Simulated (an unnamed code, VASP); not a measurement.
# GeSi at 7 levels of theory: results, times and hardware

The system is a crystal of composition GeSi. A run at the G₀W₀@PBE level (2 atoms, 4×4×4 k mesh) took 2.4 min in the unnamed code, on 2 threads of an Arm Neoverse N1.

Cell: 2 atoms, space group F-43m, edges of 3.921 Å, angles of 60°, 21.31 Å³ per atom. Single points, computed with the unnamed code. Settings: no spin polarisation. Each run used 2 threads of an Arm Neoverse N1.

| Method | Basis | k mesh | Gap (eV) | Pressure (GPa) | Wall time | Notes |
| --- | --- | --- | --- | --- | --- | --- |
| PBE | PAW, 420 eV | 8×8×8 | 0.60 | 2.3 | 2.9 s | also forces, stress and bands on a path |
| r²SCAN | PAW, 500 eV | 8×8×8 | 0.81 | 0.0 | 4.4 s | also forces, stress and bands on a path |
| HF | PAW, 420 eV | 6×6×6 | 6.27 | 3.8 | 1.8 min | also forces, stress and bands on a path |
| HSE06 | PAW, 420 eV | 6×6×6 | 1.17 | 0.3 | 93 s | also forces, stress and bands on a path |
| PBE0 | PAW, 420 eV | 6×6×6 | 1.81 | 0.1 | 92 s | also forces, stress and bands on a path |
| G₀W₀@PBE | PAW, 420 eV | 4×4×4 | 1.06 | – | 2.4 min | 315 empty bands; screening to 220 eV; contour deformation |

At the same numerical settings on the same kind of machine, PBE0 took about 0.86 times as long as HF. A ratio under one can come from fewer iterations or a quieter host. No ratio to HF is drawn for G₀W₀@PBE, since the runs differ in settings. The 1.06 eV of G₀W₀@PBE is a quasiparticle gap; its starting point has 0.60 eV.

Starting cell: 2 atoms, space group F-43m, edges of 3.959 Å, angles of 60°, 21.93 Å³ per atom. Relaxations of cell and atoms, run with VASP 6.6.1. Settings: an 8×8×8 k mesh; no spin polarisation. Each one ran with 1 MPI rank on an Intel Xeon Platinum 8488C (Sapphire Rapids).

| Method | Basis | Relaxed volume (Å³/atom) | Gap (eV) |
| --- | --- | --- | --- |
| LDA | PAW (Ge_d, Si), 500 eV | 20.79 | 0.48 |
| r²SCAN | PAW (Ge_d, Si), 550 eV | 21.31 | 0.81 |

r²SCAN includes a first relaxation with PBE.

Cell: 2 atoms, space group F-43m, edges of 3.921 Å, angles of 60°, 21.31 Å³ per atom. Single points, run with the unnamed code. Settings: plane waves to 420 eV with PAW; no spin polarisation. Each run used one NVIDIA H100 GPU and 2 threads of an AMD EPYC 7R13 (Zen 3).

| Method | k mesh | Gap (eV) | Pressure (GPa) | Wall time | Notes |
| --- | --- | --- | --- | --- | --- |
| HSE06 | 4×4×4 | 1.21 | 0.7 | 12 s | also forces, stress, bands on a path and fields on a grid |
| G₀W₀@PBE | 6×6×6 | 1.09 | – | 2.1 min | 453 empty bands; screening to 260 eV; contour deformation |

No cost ratio is given, since the runs differ in settings. The 1.09 eV of G₀W₀@PBE is a quasiparticle gap; its starting point has 0.61 eV.

Starting cell: 2 atoms, space group F-43m, edges of 3.921 Å, angles of 60°, 21.31 Å³ per atom. Relaxation of cell and atoms, computed with the unnamed code. Settings: plane waves to 420 eV with PAW; a 6×6×6 k mesh; no spin polarisation. HSE06 took 85 s on 2 threads of an Arm Neoverse N1. Result: relaxed volume 21.37 Å³/atom, gap 1.17 eV.

The G₀W₀@PBE (CPU) run was launched with `dft run input.yaml --threads 2 --pin off --max-ram 2211MiB --backend cpu --events-out ev --progress --plain --runs-dir out`.

Each time is the wall time of a single run on a shared host, where other jobs can slow it. Other jobs may have used the GPU too. The times of the unnamed code are those of a development build of December 2026. Gaps are read on the k mesh, which can miss the band edges. The results hold for the settings shown, and need not be converged.
